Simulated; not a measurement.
C13H30Si13: results and run times by method

C13H30Si13 has 56 atoms, and is taken here with a charge of −1 and with spin multiplicity 2. A run at the PBE0-D4/def2-SVP level (566 basis functions) took 13 s, on one NVIDIA H100 GPU and 2 threads of an AMD EPYC 7R13 (Zen 3). Every run below took under five minutes.

Neighbour distances include: Si–Si 2.32 to 2.36 Å, Si–C 1.90 to 1.93 Å, C–C 1.52 to 1.60 Å, Si–H 1.50 to 1.51 Å. Single points, run with an electronic-structure code. Settings: def2-SVP (566 functions); unrestricted; no search from other starts; density fitting. Each run used one NVIDIA H100 GPU and 2 threads of an AMD EPYC 7R13 (Zen 3).

Method   Energy (hartree)  Wall time  Notes
PBE-D4   −4273.01786       8.0 s      started from an earlier run
LC-ωPBE  −4273.95568       14 s       started from an earlier run
PBE0-D4  −4273.48086       13 s

No ratio to PBE-D4 is drawn for LC-ωPBE or PBE0-D4, because of different settings or a start from an earlier run. The highest filled level lies above zero in at least one run, where the extra charge is then held only by the finite basis.

The starting geometry is the same as above. Geometry optimisation, computed with an electronic-structure code. Settings: def2-SVP (566 functions); unrestricted; no search from other starts; density fitting. r²SCAN-D4 took 1.8 min on one NVIDIA H100 GPU and 2 threads of an AMD EPYC 7R13 (Zen 3). Result: energy −4274.94508 hartree.

The highest filled level lies above zero in at least one run, where the extra charge is then held only by the finite basis.

The PBE0-D4 run was launched with:
    dft run in.yaml --threads 2 --pin off --events-out ev --progress --plain --max-ram 32768MiB --backend cuda --devices 0, --max-vram 18GiB

Each time is the wall time of a single run on a shared host, where other jobs can slow it. Other jobs may have used the GPU too. The program was a development build of December 2026, and later builds may differ in speed. Results belong to these settings; their convergence is not shown here.
